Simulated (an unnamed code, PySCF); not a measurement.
# C4H4Cl2O3 at 5 levels of theory: results, times and hardware

C4H4Cl2O3 (SMILES O=C1OCC(C(Cl)Cl)O1) has 13 atoms, and is taken here as neutral and with spin multiplicity 1. A run at the CCSD(T)/def2-SVP level (154 basis functions) took 46 s in the unnamed code, on 4 threads of an Arm Neoverse V2.

Neighbour distances: C–Cl 1.77 to 1.78 Å, C–O 1.18 to 1.41 Å, C–C 1.53 to 1.54 Å, C–H 1.09 to 1.10 Å. NMR calculations, computed with PySCF 2.14.0 (with in-house routines). Settings: pcSseg-1 (187 functions); density fitting. Each one ran with 1 thread of an Arm Neoverse V1.
- PBE (continuum solvent, chloroform): mean C shielding 81.7 ppm, mean H shielding 26.23 ppm, HOMO–LUMO gap 6.07 eV
- PBE0 (also field gradients): mean C shielding 89.0 ppm, mean H shielding 26.69 ppm, HOMO–LUMO gap 8.41 eV

Another geometry was used too. Neighbour distances: C–Cl 1.79 Å, C–O 1.19 to 1.42 Å, C–C 1.53 to 1.54 Å, C–H 1.10 Å. Single points, run with the unnamed code. Each run used 4 threads of an Arm Neoverse V2.
- MP2 (def2-TZVPP, 357 functions; 17 frozen orbitals): 11 s; energy −1299.28508 hartree, correlation energy −1.71065 hartree
- CCSD(T) (def2-SVP, 154 functions; 17 frozen orbitals): 46 s; energy −1298.24319 hartree, correlation energy −1.43368 hartree

No ratio is drawn from the two times, since the runs differ in settings.

Neighbour distances: C–Cl 1.77 to 1.78 Å, C–O 1.18 to 1.41 Å, C–C 1.53 to 1.54 Å, C–H 1.09 to 1.10 Å. Single point, run with the unnamed code. Settings: def2-SVP (154 functions); no search from other starts. r²SCAN-D4 took 2.1 s on 4 threads of an Arm Neoverse V2. Result: energy −1300.09174 hartree.

The CCSD(T)/def2-SVP run was launched with `dft run input.yaml --threads 4 --pin off --max-ram 7830MiB --events-out events.jsonl --progress --plain --runs-dir runs`.

Times are wall-clock times, each measured once on a host shared with other jobs, which makes it rough. The times of the unnamed code are those of a development build of December 2026. Unless noted, its times include a search for a lower state from other starts. The results hold for the settings shown, and need not be converged.
